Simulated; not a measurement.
What LDA and CCSD(T) cost for C2H5GaO2

C2H5GaO2 (SMILES O=C(O)[CH2][GaH2]) has 10 atoms, and is taken here as neutral and with spin multiplicity 1. A run at the CCSD(T)/def2-TZVPP level (242 basis functions) needed 4.0 min, on 4 threads of an Arm Neoverse V2. Every run below took under five minutes.

Neighbour distances include: Ga–C 2.01 Å, C–O 1.19 to 1.38 Å, C–C 1.48 Å, Ga–H 1.56 to 1.57 Å. Single points, run with an electronic-structure code. Each one ran with 4 threads of an Arm Neoverse V2.

Method      Basis                       Energy (hartree)  Correlation energy (hartree)  HOMO–LUMO gap (eV)  Dipole (D)  Wall time  Notes
LDA         def2-TZVPP (242 functions)  −2149.79605       –                             4.44                –           1.4 s
BLYP-D4     def2-TZVPP (242 functions)  −2154.65114       –                             4.49                –           2.2 s
B97M-V      def2-TZVPP (242 functions)  −2154.21613       –                             5.01                –           12 s
r²SCAN-D4   def2-TZVPP (242 functions)  −2154.49811       –                             5.11                1.41        6.0 s      also forces
HSE06-D4    def2-TZVPP (242 functions)  −2154.11020       –                             5.99                –           3.8 s
PBE0-D4     def2-TZVPP (242 functions)  −2154.12247       –                             6.76                –           3.5 s
r²SCAN0-D4  def2-TZVPP (242 functions)  −2154.43742       –                             7.15                –           6.0 s
PBE-QIDH    def2-TZVPP (242 functions)  −2153.74559       –                             –                   –           7.0 s      13 frozen orbitals
MP2         def2-QZVPP (467 functions)  −2153.10776       −1.33427                      –                   –           29 s       13 frozen orbitals
RPA@PBE     def2-TZVPP (242 functions)  −2153.25034       −1.60773                      –                   –           6.0 s      13 frozen orbitals
CCSD(T)     def2-TZVPP (242 functions)  −2152.80978       −1.08688                      –                   –           4.0 min    13 frozen orbitals

At the same numerical settings on the same kind of machine, PBE-QIDH/def2-TZVPP took about 5.2 times as long as LDA/def2-TZVPP, RPA@PBE/def2-TZVPP about 4.5 times and CCSD(T)/def2-TZVPP about 180 times. No ratio to LDA/def2-TZVPP is drawn for r²SCAN-D4/def2-TZVPP or MP2/def2-QZVPP, since the runs differ in settings.

The CCSD(T)/def2-TZVPP run was launched with:
    dft run in.yaml --threads 4 --pin off --events-out ev --progress --plain --max-ram 10444MiB

Each time is the wall time of a single run on a host shared with other jobs, which makes it rough. The program was a development build of December 2026, and later builds may differ in speed. Unless noted, its times include a search for a lower state from other starts. The results hold for the settings shown, and need not be converged.
